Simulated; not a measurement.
What r²SCAN and CCSD(T) cost for C6H7NOS

C6H7NOS (SMILES NCc1cc(=S)cco1) has 16 atoms, and is taken here as neutral and with spin multiplicity 1. A run at the CCSD(T)/def2-SVP level (165 basis functions) took 78 s, on 4 threads of an Arm Neoverse V1.

Neighbour distances include: C–S 1.67 Å, C–O 1.36 to 1.37 Å, C–N 1.46 Å, C–C 1.36 to 1.50 Å. Single points, computed with an electronic-structure code. Each run used 4 threads of an Arm Neoverse V1.

Method   Basis                       Energy (hartree)  Correlation energy (hartree)  Wall time  Notes
MP2      def2-TZVPP (388 functions)  −759.79096        −1.56236                      17 s       13 frozen orbitals
CCSD(T)  def2-SVP (165 functions)    −759.05624        −1.37499                      78 s       13 frozen orbitals

No ratio is drawn from the two times, since the runs differ in settings.

Another geometry was used too. Neighbour distances include: C–S 1.65 Å, C–O 1.34 to 1.35 Å, C–N 1.46 Å, C–C 1.34 to 1.50 Å. Single point, computed with an electronic-structure code. Settings: def2-SVP (165 functions); no search from other starts. r²SCAN-D4 took 2.8 s on 4 threads of an Arm Neoverse V1. Result: energy −760.36316 hartree.

The CCSD(T)/def2-SVP run was launched with:
    dft run input.yaml --threads 4 --pin off --max-ram 7830MiB --events-out events.jsonl --progress --plain --runs-dir runs

Each time is the wall time of a single run on a host shared with other jobs, which makes it rough. The program was a development build of December 2026, and later builds may differ in speed. Unless noted, its times include a search for a lower state from other starts. The results hold for the settings shown, and need not be converged.
